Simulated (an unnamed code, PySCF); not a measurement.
# The cost of calculations on C8H10

C8H10 (SMILES C=CC1C=CC=CC1) has 18 atoms, and is taken here as neutral and with spin multiplicity 1. A run at the CCSD(T)/def2-SVP level (162 basis functions) needed 2.9 min in the unnamed code, on 2 threads of an Intel Xeon at 2.5 GHz (Skylake/Cascade Lake).

Neighbour distances: C–C 1.34 to 1.54 Å, C–H 1.09 to 1.11 Å. Single points, run with the unnamed code. Each one ran with 2 threads of an Intel Xeon at 2.5 GHz (Skylake/Cascade Lake).

| Method | Basis | Energy (hartree) | Correlation energy (hartree) | Wall time | Notes |
| --- | --- | --- | --- | --- | --- |
| MP2 | def2-TZVPP (388 functions) | −310.11330 | −1.29498 | 69 s | 8 frozen orbitals |
| CCSD(T) | def2-SVP (162 functions) | −309.67304 | −1.18895 | 2.9 min | 8 frozen orbitals |

No cost ratio is given, since the runs differ in settings.

Another geometry was used too. Neighbour distances: C–C 1.28 to 1.59 Å, C–H 1.01 to 1.14 Å. The geometry need not be a minimum. NMR calculation, run with PySCF 2.14.0 (with in-house routines). Settings: pcSseg-1 (186 functions); density fitting; PBE0. Result: mean C shielding 78.7 ppm, mean H shielding 26.95 ppm, HOMO–LUMO gap 5.40 eV.

Another geometry was used too. Neighbour distances: C–C 1.32 to 1.54 Å, C–H 1.08 to 1.10 Å. Single point, run with the unnamed code. Settings: def2-SVP (162 functions); no search from other starts. r²SCAN-D4 took 7.5 s on 2 threads of an Intel Xeon at 2.5 GHz (Skylake/Cascade Lake). Result: energy −310.39072 hartree, HOMO–LUMO gap 3.88 eV.

The CCSD(T)/def2-SVP run was launched with `dft run input.yaml --threads 2 --pin off --max-ram 5220MiB --events-out events.jsonl --progress --plain --runs-dir runs`.

Times are wall-clock times, each measured once on a shared host, where other jobs can slow it. The times of the unnamed code are those of a development build of December 2026. Unless noted, its times include a search for a lower state from other starts. Results belong to these settings; their convergence is not shown here.
